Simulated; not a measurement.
# How long does CCSD(T) take for CH6BGaO2?

CH6BGaO2 (SMILES CB[O][GaH][OH]) has 11 atoms, and is taken here as neutral and with spin multiplicity 1. A run at the CCSD(T)/def2-SVP level (118 basis functions) needed 29 s, on 2 threads of an Intel Xeon at 2.5 GHz (Skylake/Cascade Lake). Every run below took under a minute.

Neighbour distances include: Ga–O 1.79 to 1.83 Å, B–O 1.35 Å, B–C 1.57 Å, Ga–H 1.54 Å. Single points, computed with an electronic-structure code. Each one ran with 2 threads of an Intel Xeon at 2.5 GHz (Skylake/Cascade Lake).
- PBE0 (def2-SVPD, 172 functions; also forces): 12 s; energy −2141.07447 hartree, HOMO–LUMO gap 6.75 eV, dipole 1.19 D
- MP2 (def2-TZVPP, 256 functions; 13 frozen orbitals): 14 s; energy −2140.20840 hartree, correlation energy −0.98432 hartree
- CCSD(T) (def2-SVP, 118 functions; 13 frozen orbitals): 29 s; energy −2139.58019 hartree, correlation energy −0.86642 hartree

No ratio to PBE0/def2-SVPD is drawn for MP2/def2-TZVPP or CCSD(T)/def2-SVP, since the runs differ in settings.

Another geometry was used too. Neighbour distances include: Ga–O 1.71 to 1.73 Å, B–O 1.33 Å, B–C 1.59 Å, Ga–H 1.50 Å. Single point, run with an electronic-structure code. Settings: def2-SVP (118 functions); no search from other starts. r²SCAN-D4 took 4.8 s on 2 threads of an Intel Xeon at 2.5 GHz (Skylake/Cascade Lake). Result: energy −2141.42203 hartree.

The CCSD(T)/def2-SVP run was launched with `dft run input.yaml --threads 2 --pin off --max-ram 4350MiB --events-out events.jsonl --progress --plain --runs-dir runs`.

Each time is the wall time of a single run on a shared host, where other jobs can slow it. The times of the program are those of a development build of December 2026. Unless noted, its times include a search for a lower state from other starts. The results hold for the settings shown, and need not be converged.
